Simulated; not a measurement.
# NaBH4: results and run times by method

The system is a crystal of composition NaBH4. A relaxation of cell and atoms at the r²SCAN+rVV10 level (6 atoms, 8×10×6 k mesh) needed 2.6 min, on 2 threads of an Intel Xeon at 2.7 GHz. Every run below took under five minutes.

Starting cell: 6 atoms, space group P2/m, edges of 3.985, 2.564 and 5.948 Å, angles of 90°, 132.8° and 90°, 7.43 Å³ per atom. Relaxation of cell and atoms, computed with an electronic-structure code. Settings: plane waves to 500 eV with PAW; an 8×10×6 k mesh; no spin polarisation. r²SCAN+rVV10 took 2.6 min on 2 threads of an Intel Xeon at 2.7 GHz. Result: relaxed volume 7.51 Å³/atom, gap 0.21 eV.

Starting cell: 6 atoms, space group P1, edges of 3.952, 2.555 and 5.908 Å, angles of 89.5°, 132.1° and 90.3°, 7.38 Å³ per atom. Relaxation of cell and atoms, computed with an electronic-structure code. Further output: fields on a grid. Settings: plane waves to 420 eV with PAW; a 6×6×4 k mesh; no spin polarisation. PBEsol took 2.6 min on 2 threads of an Intel Xeon at 2.7 GHz. Result: relaxed volume 9.31 Å³/atom, gap 5.95 eV.

The r²SCAN+rVV10 run was launched with `dft run input.yaml --threads 2 --pin off --max-ram 2211MiB --backend cpu --events-out ev --progress --plain --runs-dir out`.

Times are wall-clock times, each measured once on a host shared with other jobs, which makes it rough. The program was a development build of December 2026, and later builds may differ in speed. Gaps are read on the k mesh, which can miss the band edges. The results hold for the settings shown, and need not be converged.
